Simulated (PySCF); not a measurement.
# The cost of calculations on C5H10OSi

C5H10OSi (SMILES [SiH3]C1CCC=CO1) has 17 atoms, and is taken here as neutral and with spin multiplicity 1. An NMR calculation at the mPW1PW91/pcSseg-1 level (176 basis functions) finished in 23 s in PySCF, on 1 thread of an Intel Xeon Platinum 8581C (Emerald Rapids).

Neighbour distances include: Si–C 1.91 Å, C–O 1.36 to 1.43 Å, C–C 1.33 to 1.53 Å, Si–H 1.46 to 1.47 Å. NMR calculations, run with PySCF 2.14.0 (with in-house routines). Settings: pcSseg-1 (176 functions); density fitting; continuum solvent, water. Hardware for each run: 1 thread of an Intel Xeon Platinum 8581C (Emerald Rapids).

| Method | Mean C shielding (ppm) | Mean H shielding (ppm) | HOMO–LUMO gap (eV) | Wall time | Notes |
| --- | --- | --- | --- | --- | --- |
| LDA | 104.4 | 27.53 | 5.00 | 11 s |  |
| mPW1PW91 | 110.3 | 28.21 | 7.25 | 23 s | also field gradients |

No ratio is drawn from the two times, since the runs differ in settings.

Times are wall-clock times, each measured once on a host shared with other jobs, which makes it rough. Results belong to these settings; their convergence is not shown here.
